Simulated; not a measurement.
# Timings for C4H11BSi2: HF and r²SCAN

C4H11BSi2 (SMILES C#C[SiH2]CCB[SiH3]) has 18 atoms, and is taken here as neutral and with spin multiplicity 1. A run at the r²SCAN-D4/def2-SVP level (161 basis functions) needed 2.3 s, on 4 threads of an Arm Neoverse V1. Every run below took under ten seconds.

Neighbour distances include: Si–C 1.85 to 1.91 Å, B–Si 1.96 Å, C–C 1.20 to 1.55 Å, B–C 1.57 Å. Single points, run with an electronic-structure code. Each one ran with 4 threads of an Arm Neoverse V1.
- r²SCAN-D4 (def2-SVP, 161 functions; no search from other starts): 2.3 s; energy −762.28878 hartree
- HF (STO-3G, 54 functions): 0.24 s; energy −751.53937 hartree

No ratio is drawn from the two times, since the runs differ in settings.

The r²SCAN-D4/def2-SVP run was launched with `dft run input.yaml --threads 4 --pin off --max-ram 7830MiB --events-out events.jsonl --progress --plain --runs-dir runs`.

Times are wall-clock times, each measured once on a host shared with other jobs, which makes it rough. The program was a development build of December 2026, and later builds may differ in speed. Unless noted, its times include a search for a lower state from other starts. The results hold for the settings shown, and need not be converged.
